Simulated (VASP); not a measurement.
# Timings for In3P: PBE and r²SCAN

The system is a crystal of composition In3P. A run at the r²SCAN level (4 atoms, 14×14×14 k mesh) needed 38 min in VASP, with 1 MPI rank on an AMD EPYC (Zen 5).

Cell: 4 atoms, space group I4/mmm, edges of 5.547 Å, angles of 129.8°, 129.8° and 73.7°, 24.56 Å³ per atom. Single points with forces and stress, computed with VASP 6.6.1. Settings: a 14×14×14 k mesh; no spin polarisation.

| Method | Basis | Gap (eV) | Pressure (GPa) | Wall time | Hardware |
| --- | --- | --- | --- | --- | --- |
| PBE | PAW (In_d, P), 520 eV | none | 0.0 | 13 min | 1 MPI rank, Intel Xeon Platinum 8259CL (Cascade Lake) |
| r²SCAN | PAW (In_d, P), 550 eV | none | −1.5 | 38 min | 1 MPI rank, AMD EPYC (Zen 5) |

No cost ratio is given, since the runs differ in hardware and settings. The time of r²SCAN includes a first step with PBE, which took 8.5 min.

Each step of the r²SCAN run was launched with `mpirun -np 1 vasp_std > vasp.out`.

Each time is the wall time of a single run on a shared host, where other jobs can slow it. Results belong to these settings; their convergence is not shown here.
